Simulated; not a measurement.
C18H38S: results and run times by method

C18H38S has 57 atoms, and is taken here with a charge of −1 and with spin multiplicity 2. A run at the PBE-QIDH/def2-TZVP level (823 basis functions) needed 20 s, on one NVIDIA H100 GPU and 2 threads of an AMD EPYC 7R13 (Zen 3), building on an earlier run. Every run below took under a minute.

Neighbour distances: C–S 1.84 Å, C–C 1.53 to 1.54 Å, S–H 1.36 Å, C–H 1.11 to 1.12 Å. Single points, computed with an electronic-structure code. Settings: def2-TZVP (823 functions); unrestricted; no search from other starts; density fitting. Hardware for each run: one NVIDIA H100 GPU and 2 threads of an AMD EPYC 7R13 (Zen 3).

Method    Energy (hartree)  Wall time  Notes
PBE-D4    −1106.08302       18 s       started from an earlier run
PBE0-D4   −1106.23200       16 s
PBE-QIDH  −1105.96174       20 s       23 frozen orbitals; started from an earlier run

No ratio to PBE-D4 is drawn for PBE0-D4 or PBE-QIDH, because of different settings or a start from an earlier run. The highest filled level lies above zero in at least one run, where the extra charge is then held only by the finite basis.

The PBE-QIDH run was launched with:
    dft run in.yaml --threads 2 --pin off --events-out ev --progress --plain --max-ram 22528MiB --backend cuda --devices 0, --max-vram 18GiB

Times are wall-clock times, each measured once on a shared host, where other jobs can slow it. Other jobs may have used the GPU too. The program was a development build of December 2026, and later builds may differ in speed. The results hold for the settings shown, and need not be converged.
